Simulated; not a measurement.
# C5H15AsSi at 11 levels of theory: results, times and hardware

C5H15AsSi (SMILES CC[As]([SiH3])C(C)C) has 22 atoms, and is taken here as neutral and with spin multiplicity 1. A run at the CCSD(T)/def2-TZVPP level (455 basis functions) finished in 44 s, on one NVIDIA H100 GPU and 4 threads of an AMD EPYC 7R13 (Zen 3). Every run below took under a minute.

Neighbour distances include: Si–As 2.36 Å, C–As 1.98 to 2.00 Å, C–C 1.52 Å, Si–H 1.49 Å. Single points, computed with an electronic-structure code. Each one ran with one NVIDIA H100 GPU and 4 threads of an AMD EPYC 7R13 (Zen 3).

| Method | Basis | Energy (hartree) | Correlation energy (hartree) | HOMO–LUMO gap (eV) | Dipole (D) | Wall time | Notes |
| --- | --- | --- | --- | --- | --- | --- | --- |
| BLYP-D4 | def2-TZVPP (455 functions) | −2724.96680 | – | 4.88 | – | 5.5 s |  |
| revPBE-D4 | def2-TZVPP (455 functions) | −2724.77250 | – | 4.93 | – | 4.6 s |  |
| B97M-V | def2-TZVPP (455 functions) | −2724.53973 | – | 5.29 | – | 5.5 s |  |
| r²SCAN-D4 | def2-TZVPP (455 functions) | −2724.85985 | – | 5.34 | 1.48 | 5.0 s | also forces |
| HSE06-D4 | def2-TZVPP (455 functions) | −2724.37265 | – | 5.95 | – | 4.4 s |  |
| PBE0-D4 | def2-TZVPP (455 functions) | −2724.39207 | – | 6.71 | – | 4.7 s |  |
| r²SCAN0-D4 | def2-TZVPP (455 functions) | −2724.83099 | – | 7.00 | – | 3.4 s |  |
| PBE-QIDH | def2-TZVPP (455 functions) | −2723.94575 | – | – | – | 6.5 s | 19 frozen orbitals |
| MP2 | def2-QZVPP (894 functions) | −2722.99481 | −1.64473 | – | – | 13 s | 19 frozen orbitals |
| RPA@PBE | def2-TZVPP (455 functions) | −2723.39087 | −2.19169 | – | – | 4.1 s | 19 frozen orbitals |
| CCSD(T) | def2-TZVPP (455 functions) | −2722.71960 | −1.43260 | – | – | 44 s | 19 frozen orbitals |

No ratio to BLYP-D4/def2-TZVPP is drawn for the higher levels, because of different settings or a GPU on a shared host.

The CCSD(T)/def2-TZVPP run was launched with `dft run in.yaml --threads 4 --pin off --events-out ev --progress --plain --max-ram 66560MiB --backend cuda --devices 0, --max-vram 37GiB`.

Each time is the wall time of a single run on a host shared with other jobs, which makes it rough. Other jobs may have used the GPU too. The times of the program are those of a development build of December 2026. Unless noted, its times include a search for a lower state from other starts. Results belong to these settings; their convergence is not shown here.
